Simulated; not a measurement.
# Ca2HfO4 at 2 levels of theory: results, times and hardware

The system is a crystal of composition Ca2HfO4. A run at the r²SCAN level (14 atoms, 6×6×4 k mesh) needed 1.8 min, on 1 thread of an Arm Neoverse V1. Every run below took under ten minutes.

Starting cell: 14 atoms, space group Cmce, edges of 6.844, 6.844 and 5.638 Å, angles of 90°, 90° and 48.6°, 14.14 Å³ per atom. Relaxation of cell and atoms, run with an electronic-structure code. Settings: plane waves to 420 eV with PAW; a 6×6×4 k mesh; no spin polarisation. PBE took 5.0 min on 1 thread of an Arm Neoverse V1. Result: relaxed volume 14.14 Å³/atom, gap 3.83 eV.

Another cell: 14 atoms, space group Cmce, edges of 6.856, 6.856 and 5.628 Å, angles of 90°, 90° and 48.5°, 14.14 Å³ per atom. Single point with forces and stress, run with an electronic-structure code. Settings: plane waves to 500 eV with PAW; a 6×6×4 k mesh; no spin polarisation. r²SCAN took 1.8 min on 1 thread of an Arm Neoverse V1. Result: gap 4.44 eV, pressure −3.4 GPa, largest force 0.198 eV/Å.

The r²SCAN run was launched with `dft run input.yaml --threads 1 --pin off --max-ram 2560MiB --backend cpu --events-out ev --progress --plain --runs-dir out`.

Each time is the wall time of a single run on a shared host, where other jobs can slow it. The program was a development build of December 2026, and later builds may differ in speed. Gaps are read on the k mesh, which can miss the band edges. Results belong to these settings; their convergence is not shown here.
